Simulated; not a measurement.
# Timings for CH2Se: PBE, CCSDT(Q) and more

CH2Se has 4 atoms, and is taken here as neutral and with spin multiplicity 5, which need not be its ground state. A run at the CCSDT(Q)/cc-pVDZ level (51 basis functions) needed 99 s, on 1 thread of an AMD EPYC.

Neighbour distances: C–Se 1.82 Å, Se–H 1.48 Å, C–H 1.09 Å. Single points, run with an electronic-structure code. Each one ran with 1 thread of an AMD EPYC.

| Method | Basis | Energy (hartree) | Correlation energy (hartree) | Dipole (D) | Wall time | Notes |
| --- | --- | --- | --- | --- | --- | --- |
| LDA | cc-pVDZ (51 functions) | −2436.65222 | – | – | 2.4 s | unrestricted |
| PBE | cc-pVDZ (51 functions) | −2440.05935 | – | – | 4.3 s | unrestricted |
| r²SCAN | cc-pVDZ (51 functions) | −2440.44565 | – | 0.90 | 10 s | unrestricted; also forces |
| HF | cc-pVDZ (51 functions) | −2438.54494 | – | – | 5.5 s | unrestricted |
| B3LYP | cc-pVDZ (51 functions) | −2440.50842 | – | – | 6.5 s | unrestricted |
| HSE06 | cc-pVDZ (51 functions) | −2440.14597 | – | – | 8.0 s | unrestricted |
| ωB97M-V | cc-pVDZ (51 functions) | −2440.30751 | – | 0.81 | 26 s | unrestricted; also forces |
| B2PLYP | cc-pVDZ (51 functions) | −2439.99678 | – | – | 7.0 s | 15 frozen orbitals; unrestricted |
| MP2 | cc-pVDZ (51 functions) | −2438.73102 | −0.19621 | – | 8.0 s | 15 frozen orbitals; restricted open-shell |
| RPA@PBE | cc-pVDZ (51 functions) | −2438.88101 | −0.36039 | – | 6.0 s | 15 frozen orbitals; unrestricted |
| FIC-NEVPT4(SD)(8,6) | STO-3G (25 functions) | −2411.75005 | – | – | 2.5 s | frozen core; restricted open-shell |
| CCSD(T) | cc-pVDZ (51 functions) | −2438.76987 | −0.22494 | – | 20 s | 15 frozen orbitals; unrestricted; also forces |
| CCSDT(Q) | cc-pVDZ (51 functions) | −2438.77122 | −0.22627 | – | 99 s | 15 frozen orbitals; unrestricted |

No ratio to PBE/cc-pVDZ is drawn for the higher levels, because of different settings or searches for a lower state. CCSDT(Q)/cc-pVDZ lies 1.35 millihartree below CCSD(T)/cc-pVDZ.

The CCSDT(Q)/cc-pVDZ run was launched with `dft run in.yaml --threads 1 --pin off --events-out ev --progress --plain --max-ram 2393MiB`.

Each time is the wall time of a single run on a host shared with other jobs, which makes it rough. The times of the program are those of a development build of December 2026. Unless noted, its times include a search for a lower state from other starts. The results hold for the settings shown, and need not be converged.
